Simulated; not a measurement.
# Li8CeO6: results and run times by method

The system is a crystal of composition Li8CeO6. A run at the r²SCAN level (15 atoms, 5×5×5 k mesh) needed 65 s, on 1 thread of an Arm Neoverse V2. Every run below took under five minutes.

Cell: 15 atoms, space group R-3, edges of 6.237 Å, angles of 53°, 9.56 Å³ per atom. Single points with forces, stress, populations and field gradients, computed with an electronic-structure code. Settings: a 5×5×5 k mesh; no spin polarisation. Each run used 1 thread of an Arm Neoverse V2.
- PBE (plane waves to 420 eV with PAW): 16 s; gap 2.58 eV, pressure 3.1 GPa, largest force 0.059 eV/Å
- r²SCAN (plane waves to 500 eV with PAW): 65 s; gap 2.88 eV, pressure 0.6 GPa, largest force 0.052 eV/Å

No ratio is drawn from the two times, since the runs differ in settings.

The r²SCAN run was launched with `dft run input.yaml --threads 1 --pin off --max-ram 2560MiB --backend cpu --events-out ev --progress --plain --runs-dir out`.

Times are wall-clock times, each measured once on a host shared with other jobs, which makes it rough. The times of the program are those of a development build of December 2026. Gaps are read on the k mesh, which can miss the band edges. The results hold for the settings shown, and need not be converged.
